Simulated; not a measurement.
# How long does CCSD(T) take for GaHSBrF?

GaHSBrF (SMILES [F][Ga]([SH])[Br]) has 5 atoms, and is taken here as neutral and with spin multiplicity 1. A run at the CCSD(T)/def2-TZVPP level (183 basis functions) needed 65 s, on 4 threads of an Arm Neoverse V1. Every run below took under five minutes.

Neighbour distances: Ga–Br 2.26 Å, Ga–S 2.17 Å, Ga–F 1.74 Å, S–H 1.35 Å. Single points, run with an electronic-structure code. Each run used 4 threads of an Arm Neoverse V1.

| Method | Basis | Energy (hartree) | Correlation energy (hartree) | HOMO–LUMO gap (eV) | Dipole (D) | Wall time | Notes |
| --- | --- | --- | --- | --- | --- | --- | --- |
| LDA | def2-TZVPP (183 functions) | −4989.25895 | – | 4.38 | – | 0.85 s |  |
| BLYP-D4 | def2-TZVPP (183 functions) | −4997.94442 | – | 4.41 | – | 1.5 s |  |
| B97M-V | def2-TZVPP (183 functions) | −4996.87822 | – | 5.14 | – | 8.0 s |  |
| r²SCAN-D4 | def2-TZVPP (183 functions) | −4997.75968 | – | 5.13 | 1.36 | 3.9 s | also forces |
| CAM-B3LYP-D4 | def2-TZVPP (183 functions) | −4998.08542 | – | 8.97 | – | 2.8 s |  |
| HSE06-D4 | def2-TZVPP (183 functions) | −4997.06179 | – | 5.94 | – | 2.6 s |  |
| PBE0-D4 | def2-TZVPP (183 functions) | −4997.06900 | – | 6.71 | – | 2.4 s |  |
| PBE-QIDH | def2-TZVPP (183 functions) | −4996.32501 | – | – | – | 3.9 s | 24 frozen orbitals |
| MP2 | def2-QZVPP (335 functions) | −4995.05401 | −1.52009 | – | – | 12 s | 24 frozen orbitals |
| RPA@PBE | def2-TZVPP (183 functions) | −4994.74568 | −1.39184 | – | – | 3.1 s | 24 frozen orbitals |
| CCSD(T) | def2-TZVPP (183 functions) | −4994.39276 | −0.96416 | – | – | 65 s | 24 frozen orbitals |

On like hardware and at like settings, PBE-QIDH/def2-TZVPP took about 2.6 times as long as BLYP-D4/def2-TZVPP, RPA@PBE/def2-TZVPP about 2.1 times and CCSD(T)/def2-TZVPP about 43 times. No ratio to BLYP-D4/def2-TZVPP is drawn for r²SCAN-D4/def2-TZVPP or MP2/def2-QZVPP, since the runs differ in settings.

The CCSD(T)/def2-TZVPP run was launched with `dft run in.yaml --threads 4 --pin off --events-out ev --progress --plain --max-ram 10444MiB`.

Each time is the wall time of a single run on a shared host, where other jobs can slow it. The program was a development build of December 2026, and later builds may differ in speed. Unless noted, its times include a search for a lower state from other starts. Results belong to these settings; their convergence is not shown here.
